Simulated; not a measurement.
What PBE and PBE0 cost for C2Ge2

C2Ge2 has 4 atoms, and is taken here as neutral and with spin multiplicity 3, which need not be its ground state. A run at the PBE0-D4/def2-TZVP level (158 basis functions) needed 3.9 s, on 4 threads of an Arm Neoverse V1.

Neighbour distances: Ge–C 1.89 Å, C–C 1.26 Å. Single points, run with an electronic-structure code. Settings: def2-TZVP (158 functions); unrestricted; no search from other starts. Each one ran with 4 threads of an Arm Neoverse V1.

Method     Energy (hartree)  Wall time  Notes
PBE-D4     −4229.41661       2.4 s      started from an earlier run
r²SCAN-D4  −4230.06256       6.5 s      started from an earlier run
PBE0-D4    −4229.50453       3.9 s

No ratio to PBE-D4 is drawn for r²SCAN-D4 or PBE0-D4, because of different settings or a start from an earlier run.

The PBE0-D4 run was launched with:
    dft run in.yaml --threads 4 --pin off --events-out ev --progress --plain --max-ram 3916MiB

Times are wall-clock times, each measured once on a host shared with other jobs, which makes it rough. The times of the program are those of a development build of December 2026. The results hold for the settings shown, and need not be converged.
